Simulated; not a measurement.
# How long does B3LYP take for C9H20?

C9H20 (SMILES CC(C)CC(C)C(C)C) has 29 atoms, and is taken here as neutral and with spin multiplicity 3, which need not be its ground state. A run at the B3LYP-D4/def2-TZVP level (399 basis functions) took 3.1 min, on 4 threads of an Intel Xeon at 2.7 GHz. Every run below took under five minutes.

Neighbour distances: C–C 1.53 to 1.55 Å, C–H 1.09 to 1.10 Å. Single point with forces, computed with an electronic-structure code. Settings: def2-TZVP (399 functions); unrestricted. B3LYP-D4 took 3.1 min on 4 threads of an Intel Xeon at 2.7 GHz. Result: energy −354.89565 hartree, dipole 1.07 D.

Another geometry was used too. Neighbour distances: C–C 1.70 to 1.73 Å, C–H 1.22 to 1.23 Å. The geometry need not be a minimum. Single point with forces, run with an electronic-structure code. Settings: def2-mTZVPP (271 functions); restricted open-shell; scalar-relativistic. wPBEh took 27 s on one NVIDIA H100 GPU and 4 threads of an AMD EPYC 7R13 (Zen 3). Result: energy −354.23311 hartree, dipole 1.54 D.

The B3LYP-D4/def2-TZVP run was launched with `dft run input.yaml --threads 4 --pin off --max-ram 11264MiB --backend cpu --events-out ev --progress --plain --runs-dir out`.

Times are wall-clock times, each measured once on a shared host, where other jobs can slow it. Other jobs may have used the GPU too. The program was a development build of December 2026, and later builds may differ in speed. Unless noted, its times include a search for a lower state from other starts. The results hold for the settings shown, and need not be converged.
